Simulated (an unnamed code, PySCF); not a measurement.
C4H7N3: results and run times by method

C4H7N3 (SMILES Cc1nncn1C) has 14 atoms, and is taken here as neutral and with spin multiplicity 1.

Neighbour distances: N–N 1.34 Å, C–N 1.30 to 1.43 Å, C–C 1.48 Å, C–H 1.07 to 1.09 Å. Single points, run with the unnamed code. Each run used 4 threads of an Arm Neoverse V1.

Method     Basis                     Energy (hartree)  Wall time  Notes
r²SCAN-D4  def2-SVP (133 functions)  −320.45493        1.7 s      no search from other starts
HF         STO-3G (42 functions)     −314.89716        0.16 s

No cost ratio is given, since the runs differ in settings.

Neighbour distances: N–N 1.34 Å, C–N 1.30 to 1.43 Å, C–C 1.48 Å, C–H 1.07 to 1.09 Å. NMR calculation with field gradients, run with PySCF 2.14.0 (with in-house routines). Settings: pcSseg-1 (154 functions); density fitting; PBE0. Result: mean C shielding 100.9 ppm, mean H shielding 28.00 ppm, HOMO–LUMO gap 7.57 eV.

The r²SCAN-D4/def2-SVP run was launched with:
    dft run input.yaml --threads 4 --pin off --max-ram 7830MiB --events-out events.jsonl --progress --plain --runs-dir runs

Times are wall-clock times, each measured once on a shared host, where other jobs can slow it. The times of the unnamed code are those of a development build of December 2026. Unless noted, its times include a search for a lower state from other starts. The results hold for the settings shown, and need not be converged.
